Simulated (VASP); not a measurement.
# SrN2Te2: results and run times by method

The system is a crystal of composition SrN2Te2. A run at the r²SCAN level (10 atoms, 7×7×7 k mesh) needed 28 min in VASP, with 1 MPI rank on an Intel Xeon.

Cell: 10 atoms, space group I4/mcm, edges of 6.674 Å, angles of 118.3°, 118.3° and 92.9°, 21.52 Å³ per atom. Single points with forces and stress, computed with VASP 6.6.1. Settings: no spin polarisation. Hardware for each run: 1 MPI rank on an Intel Xeon.
- LDA (plane waves to 600 eV with PAW (N, Sr_sv, Te); 4×4×4 mesh; also fields on a grid): 2.8 min; no gap, pressure 23.3 GPa, largest force 5.619 eV/Å
- r²SCAN (plane waves to 660 eV with PAW (N, Sr_sv, Te); 7×7×7 mesh): 28 min; no gap, pressure 26.9 GPa, largest force 5.626 eV/Å

No cost ratio is given, since the runs differ in settings. The forces show that the atoms are well away from equilibrium. The time of r²SCAN includes a first step with PBE, which took 8.2 min.

Each step of the r²SCAN run was launched with `mpirun -np 1 vasp_std > vasp.out`.

Times are wall-clock times, each measured once on a host shared with other jobs, which makes it rough. Results belong to these settings; their convergence is not shown here.
